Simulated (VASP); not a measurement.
# BCl2 at 3 levels of theory: results, times and hardware

The system is a periodic cell of composition BCl2. A run at the r²SCAN level (3 atoms, 1×1×1 k mesh) finished in 37 min in VASP, with 1 MPI rank on an Intel Xeon Platinum 8481C (Sapphire Rapids).

Starting cell: 3 atoms, edges of 15.000, 15.500 and 16.000 Å, angles of 90°. Relaxations of the atoms, computed with VASP 6.6.1. Further output: populations. Settings: plane waves to 450 eV with PAW (B, Cl); a 1×1×1 k mesh; spin-polarised; symmetry off. Each run used 1 MPI rank on an AMD EPYC (Zen 5).
- PBE: 43 min; gap 2.16 eV, net moment 1.00 μB
- PBEsol: 38 min; gap 2.07 eV, net moment 1.00 μB

No cost ratio is given, because of possibly different numbers of steps.

Cell: 3 atoms, edges of 15.000, 15.500 and 16.000 Å, angles of 90°. Its atoms' positions may differ from those above. Single point with forces, stress and populations, computed with VASP 6.6.1. Settings: plane waves to 460 eV with PAW (B, Cl); a 1×1×1 k mesh; spin-polarised; symmetry off. r²SCAN took 37 min with 1 MPI rank on an Intel Xeon Platinum 8481C (Sapphire Rapids). Result: gap 2.80 eV, largest force 0.073 eV/Å, net moment 1.00 μB.

The time of r²SCAN includes a first step with PBE, which took 12 min.

Each step of the r²SCAN run was launched with `mpirun -np 1 vasp_gam > vasp.out`.

Times are wall-clock times, each measured once on a shared host, where other jobs can slow it. Gaps lie between the cell's highest filled and lowest empty level on the k mesh. The results hold for the settings shown, and need not be converged.
